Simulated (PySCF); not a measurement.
# C8H13P: results and run times by method

C8H13P (SMILES C=CC1=C(C(C)C)P1C) has 22 atoms, and is taken here as neutral and with spin multiplicity 1. An NMR calculation at the B3LYP/pcSseg-1 level (225 basis functions) finished in 44 s in PySCF, on 1 thread of an Arm Neoverse V2.

Neighbour distances: C–P 1.83 to 1.87 Å, C–C 1.31 to 1.53 Å, C–H 1.09 to 1.11 Å. NMR calculations, run with PySCF 2.14.0 (with in-house routines). Settings: pcSseg-1 (225 functions); density fitting. Each run used 1 thread of an Arm Neoverse V2.
- B3LYP: 44 s; mean C shielding 98.3 ppm, mean H shielding 29.00 ppm, HOMO–LUMO gap 4.69 eV
- PBE0 (continuum solvent, cyclohexane): 43 s; mean C shielding 104.5 ppm, mean H shielding 28.82 ppm, HOMO–LUMO gap 5.10 eV

No ratio is drawn from the two times, since the runs differ in settings.

Times are wall-clock times, each measured once on a shared host, where other jobs can slow it. Results belong to these settings; their convergence is not shown here.
